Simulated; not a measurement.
# Timings for Si6Te6: PBE, MP2 and more

Si6Te6 has 12 atoms, and is taken here as neutral and with spin multiplicity 1. A run at the MP2/def2-SVP level (264 basis functions) needed 38 s, on 4 threads of an Arm Neoverse V2, building on an earlier run. Every run below took under a minute.

Neighbour distances: Si–Te 2.47 to 2.90 Å, Si–Si 2.33 to 2.40 Å. Single points, run with an electronic-structure code. Settings: def2-SVP (264 functions); no search from other starts; core potential; started from an earlier run. Each run used 4 threads of an Arm Neoverse V2.

| Method | Energy (hartree) | Correlation energy (hartree) | HOMO–LUMO gap (eV) | Dipole (D) | Wall time | Notes |
| --- | --- | --- | --- | --- | --- | --- |
| PBE-D4 | −3343.96395 | – | 1.28 | – | 13 s |  |
| r²SCAN-D4 | −3345.28021 | – | 1.46 | – | 28 s |  |
| PBE0-D4 | −3344.19467 | – | 2.60 | 0.63 | 47 s | also forces |
| MP2 | −3336.42193 | −1.28142 | – | – | 38 s | 54 frozen orbitals |

No ratio to PBE-D4 is drawn for r²SCAN-D4, PBE0-D4 or MP2, because of different settings or a start from an earlier run.

The MP2 run was launched with `dft run in.yaml --threads 4 --pin off --events-out ev --progress --plain --max-ram 6963MiB`.

Times are wall-clock times, each measured once on a shared host, where other jobs can slow it. The program was a development build of December 2026, and later builds may differ in speed. Results belong to these settings; their convergence is not shown here.
